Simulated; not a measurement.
# Timings for C2H3CaP: HF and r²SCAN

C2H3CaP has 7 atoms, and is taken here as neutral and with spin multiplicity 1. A run at the r²SCAN-D4/def2-SVP level (85 basis functions) took 2.0 s, on 2 threads of an Arm Neoverse V1. Every run below took under ten seconds.

Neighbour distances: Ca–P 2.60 Å, C–P 1.75 to 1.86 Å, C–C 1.49 Å, C–H 1.08 to 1.10 Å. Single points, run with an electronic-structure code. Hardware for each run: 2 threads of an Arm Neoverse V1.

| Method | Basis | Energy (hartree) | Wall time | Notes |
| --- | --- | --- | --- | --- |
| r²SCAN-D4 | def2-SVP (85 functions) | −1096.47045 | 2.0 s | no search from other starts |
| HF | STO-3G (35 functions) | −1083.26799 | 0.22 s |  |

No ratio is drawn from the two times, since the runs differ in settings.

The r²SCAN-D4/def2-SVP run was launched with `dft run input.yaml --threads 2 --pin off --max-ram 4350MiB --events-out events.jsonl --progress --plain --runs-dir runs`.

Times are wall-clock times, each measured once on a host shared with other jobs, which makes it rough. The times of the program are those of a development build of December 2026. Unless noted, its times include a search for a lower state from other starts. The results hold for the settings shown, and need not be converged.
